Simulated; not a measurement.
# The cost of calculations on B2P2

B2P2 has 4 atoms, and is taken here with a charge of −1 and with spin multiplicity 2. A run at the CCSD(T)/def2-TZVPD level (160 basis functions) needed 23 s, on 4 threads of an Arm Neoverse V2, building on an earlier run. Every run below took under a minute.

Neighbour distances: B–P 1.83 Å, B–B 1.68 Å. Single points, run with an electronic-structure code. Settings: def2-TZVPD (160 functions); unrestricted; no search from other starts; started from an earlier run. Hardware for each run: 4 threads of an Arm Neoverse V2.

| Method | Energy (hartree) | Correlation energy (hartree) | Wall time | Notes |
| --- | --- | --- | --- | --- |
| PBE-D4 | −732.05240 | – | 1.6 s |  |
| r²SCAN-D4 | −732.35696 | – | 3.3 s |  |
| PBE0-D4 | −732.11082 | – | 1.9 s |  |
| CCSD(T) | −731.36691 | −0.52899 | 23 s | 12 frozen orbitals |

No ratio to PBE-D4 is drawn for r²SCAN-D4, PBE0-D4 or CCSD(T), because of different settings or a start from an earlier run. The highest filled level lies above zero in at least one run, where the extra charge is then held only by the finite basis.

The CCSD(T) run was launched with `dft run in.yaml --threads 4 --pin off --events-out ev --progress --plain --max-ram 3916MiB`.

Each time is the wall time of a single run on a shared host, where other jobs can slow it. The program was a development build of December 2026, and later builds may differ in speed. Results belong to these settings; their convergence is not shown here.
